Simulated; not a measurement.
# How long does r²SCAN take for MgIr2Al?

The system is a crystal of composition MgIr2Al. A relaxation of cell and atoms at the r²SCAN level (4 atoms, 14×14×14 k mesh) needed 96 s, on 1 thread of an Arm Neoverse V1. Every run below took under five minutes.

Starting cell: 4 atoms, space group Fm-3m, edges of 4.320 Å, angles of 60°, 14.25 Å³ per atom. Relaxations of cell and atoms, run with an electronic-structure code. Settings: a 14×14×14 k mesh; no spin polarisation. Each one ran with 1 thread of an Arm Neoverse V1.
- PBE (plane waves to 420 eV with PAW): 23 s; relaxed volume 14.23 Å³/atom, no gap
- r²SCAN (plane waves to 500 eV with PAW): 96 s; relaxed volume 13.89 Å³/atom, no gap

No ratio is drawn from the two times, since the runs differ in settings.

The r²SCAN run was launched with `dft run input.yaml --threads 1 --pin off --max-ram 2560MiB --backend cpu --events-out ev --progress --plain --runs-dir out`.

Times are wall-clock times, each measured once on a shared host, where other jobs can slow it. The program was a development build of December 2026, and later builds may differ in speed. Results belong to these settings; their convergence is not shown here.
